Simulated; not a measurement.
# What PBE and PBE0 cost for Si6F6

Si6F6 has 12 atoms, and is taken here with a charge of −1 and with spin multiplicity 2. A run at the PBE0-D4/def2-TZVP level (408 basis functions) took 48 s, on 4 threads of an Arm Neoverse V1. Every run below took under a minute.

Neighbour distances: Si–Si 2.38 to 2.42 Å, Si–F 1.63 Å. Single points, computed with an electronic-structure code. Settings: def2-TZVP (408 functions); unrestricted; no search from other starts. Hardware for each run: 4 threads of an Arm Neoverse V1.

| Method | Energy (hartree) | Wall time | Notes |
| --- | --- | --- | --- |
| PBE-D4 | −2335.37950 | 22 s | started from an earlier run |
| BHLYP-D4 | −2336.54851 | 53 s | started from an earlier run |
| PBE0-D4 | −2335.50565 | 48 s |  |

No ratio to PBE-D4 is drawn for BHLYP-D4 or PBE0-D4, because of different settings or a start from an earlier run.

The PBE0-D4 run was launched with `dft run in.yaml --threads 4 --pin off --events-out ev --progress --plain --max-ram 6963MiB`.

Each time is the wall time of a single run on a shared host, where other jobs can slow it. The program was a development build of December 2026, and later builds may differ in speed. The results hold for the settings shown, and need not be converged.
